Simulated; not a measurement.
# The cost of calculations on C2H6Cl2Si

C2H6Cl2Si has 11 atoms, and is taken here as neutral and with spin multiplicity 1. A run at the r²SCAN-D4/def2-SVP level (112 basis functions) needed 2.0 s, on 2 threads of an Arm Neoverse V2. Every run below took under ten seconds.

Neighbour distances include: Si–Cl 2.13 Å, Si–C 1.92 Å, C–C 1.53 Å, Cl–H 1.30 Å. No bond of normal length joins C2H5ClSi and HCl, which come within 2.12 Å. Single points, computed with an electronic-structure code. Each one ran with 2 threads of an Arm Neoverse V2.
- r²SCAN-D4 (def2-SVP, 112 functions; no search from other starts): 2.0 s; energy −1289.14842 hartree
- HF (STO-3G, 43 functions): 0.18 s; energy −1273.07833 hartree

No ratio is drawn from the two times, since the runs differ in settings.

The r²SCAN-D4/def2-SVP run was launched with `dft run input.yaml --threads 2 --pin off --max-ram 4350MiB --events-out events.jsonl --progress --plain --runs-dir runs`.

Each time is the wall time of a single run on a shared host, where other jobs can slow it. The times of the program are those of a development build of December 2026. Unless noted, its times include a search for a lower state from other starts. The results hold for the settings shown, and need not be converged.
